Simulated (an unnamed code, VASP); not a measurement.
# GaAl3N4: results and run times by method

The system is a crystal of composition GaAl3N4. A relaxation of cell and atoms at the r²SCAN+rVV10 level (8 atoms, 8×8×4 k mesh) needed 30 min in VASP, with 1 MPI rank on an AMD EPYC (Zen 5).

Starting cell: 8 atoms, space group P4/mmm, edges of 2.893, 2.893 and 8.194 Å, angles of 90°, 8.57 Å³ per atom. Relaxation of cell and atoms, computed with VASP 6.6.1. Settings: plane waves to 660 eV with PAW (Al, Ga_d, N); an 8×8×4 k mesh; no spin polarisation. r²SCAN+rVV10 took 30 min with 1 MPI rank on an AMD EPYC (Zen 5). Result: relaxed volume 8.50 Å³/atom, gap 3.16 eV.

The time of r²SCAN+rVV10 includes a first relaxation with PBE, which took 5.7 min.

Starting cell: 8 atoms, space group P4/mmm, edges of 3.650, 3.650 and 6.819 Å, angles of 90°, 11.36 Å³ per atom. Relaxation of cell and atoms, computed with the unnamed code. Settings: plane waves to 420 eV with PAW; a 6×6×4 k mesh; no spin polarisation; PBE. Result: relaxed volume 10.65 Å³/atom, no gap.

Each step of the r²SCAN+rVV10 run was launched with `mpirun -np 1 vasp_std > vasp.out`.

Each time is the wall time of a single run on a host shared with other jobs, which makes it rough. Gaps are read on the k mesh, which can miss the band edges. Results belong to these settings; their convergence is not shown here.
